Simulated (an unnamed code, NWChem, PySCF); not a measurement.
# BH2OF3 at 17 levels of theory: results, times and hardware

BH2OF3 (SMILES [OH2+][B-](F)(F)F) has 7 atoms, and is taken here as neutral and with spin multiplicity 1. A run at the CCSD(T)/def2-QZVPP level (345 basis functions) needed 69 s in the unnamed code, on one NVIDIA H100 GPU and 2 threads of an AMD EPYC 7R13 (Zen 3).

Neighbour distances: B–F 1.34 to 1.35 Å, B–O 1.77 Å, O–H 0.96 Å. Single points, run with the unnamed code.

| Method | Basis | Energy (hartree) | Correlation energy (hartree) | HOMO–LUMO gap (eV) | Dipole (D) | Wall time | Hardware | Notes |
| --- | --- | --- | --- | --- | --- | --- | --- | --- |
| LDA | def2-TZVPP (183 functions) | −398.46972 | – | 7.59 | – | 1.7 s | 2 threads, AMD EPYC 7R13 (Zen 3) |  |
| BLYP-D4 | def2-TZVPP (183 functions) | −401.14459 | – | 7.31 | – | 3.9 s | 2 threads, AMD EPYC 7R13 (Zen 3) |  |
| B97M-V | def2-TZVPP (183 functions) | −401.06492 | – | 8.45 | – | 13 s | 2 threads, AMD EPYC 7R13 (Zen 3) |  |
| r²SCAN-D4 | def2-TZVPP (183 functions) | −401.01431 | – | 8.76 | 4.60 | 6.0 s | 2 threads, AMD EPYC 7R13 (Zen 3) | also forces |
| BHLYP-D4 | def2-TZVPP (183 functions) | −401.03746 | – | 13.32 | – | 4.0 s | 2 threads, AMD EPYC 7R13 (Zen 3) |  |
| HSE06-D4 | def2-TZVPP (183 functions) | −400.77160 | – | 9.76 | – | 8.1 s | 2 threads, AMD EPYC 7R13 (Zen 3) |  |
| PBE0-D4 | def2-TZVPP (183 functions) | −400.78859 | – | 10.55 | – | 4.2 s | 2 threads, AMD EPYC 7R13 (Zen 3) |  |
| B2PLYP | def2-TZVPP (183 functions) | −400.96203 | – | – | – | 11 s | 2 threads, AMD EPYC 7R13 (Zen 3) | 5 frozen orbitals |
| RPA@PBE | def2-TZVPP (183 functions) | −401.00484 | −1.64870 | – | – | 8.0 s | 2 threads, AMD EPYC 7R13 (Zen 3) | 5 frozen orbitals |
| CCSD(T) | def2-TZVPP (183 functions) | −400.55534 | −1.14160 | – | – | 37 s | 1 × NVIDIA H100 + 2 threads, AMD EPYC 7R13 (Zen 3) | 5 frozen orbitals |
| CCSD(T) | def2-QZVPP (345 functions) | −400.67075 | −1.23930 | – | – | 69 s | 1 × NVIDIA H100 + 2 threads, AMD EPYC 7R13 (Zen 3) | 5 frozen orbitals |

No ratio to LDA/def2-TZVPP is drawn for the higher levels, because of different hardware or settings or possibly different loads on the hosts. A busy host probably lengthened several of these runs.

Neighbour distances: B–F 1.34 to 1.35 Å, B–O 1.77 Å, O–H 0.96 Å. Single points, run with PySCF 2.14.0. Settings: def2-TZVPP (183 functions); density fitting. Hardware for each run: 2 threads of an Intel Xeon Platinum 8488C (Sapphire Rapids).

| Method | Energy (hartree) | Correlation energy (hartree) | HOMO–LUMO gap (eV) | Dipole (D) | Notes |
| --- | --- | --- | --- | --- | --- |
| PBE-D4 | −400.78220 | – | 7.45 | 4.52 |  |
| r²SCAN-D4 | −401.01440 | – | 8.76 | 4.59 |  |
| B3LYP-D4 | −401.19701 | – | 9.79 | 4.60 |  |
| PBE-QIDH | −400.74535 | – | – | – | 5 frozen orbitals |
| MP2 | −400.51580 | −1.10217 | – | – | 5 frozen orbitals |
| CCSD(T) | −400.55600 | −1.14237 | – | – | 5 frozen orbitals |

MP2 gives 96 % of the correlation energy of CCSD(T).

Another geometry was used too. Neighbour distances: B–F 1.33 to 1.34 Å, B–O 1.79 Å, O–H 0.97 Å. Single points with forces, computed with NWChem 7.3.0. Each one ran with 1 thread of an Intel Xeon 6975P-C (Granite Rapids).

| Method | Basis | Energy (hartree) | HOMO–LUMO gap (eV) | Dipole (D) |
| --- | --- | --- | --- | --- |
| SVWN5 | 6-31G (49 functions) | −398.16803 | 7.57 | 4.92 |
| HF | def2-SVP (80 functions) | −398.91268 | – | – |
| PBE0 | def2-SVP (80 functions) | −400.29542 | 10.82 | 4.60 |

No ratio to SVWN5/6-31G is drawn for PBE0/def2-SVP, since the runs differ in settings.

The CCSD(T)/def2-QZVPP run was launched with `dft run in.yaml --threads 2 --pin off --events-out ev --progress --plain --max-ram 32768MiB --backend cuda --devices 0, --max-vram 18GiB`.

Times are wall-clock times, each measured once on a shared host, where other jobs can slow it. Other jobs may have used the GPU too. The times of the unnamed code are those of a development build of December 2026. Unless noted, its times include a search for a lower state from other starts. The results hold for the settings shown, and need not be converged.
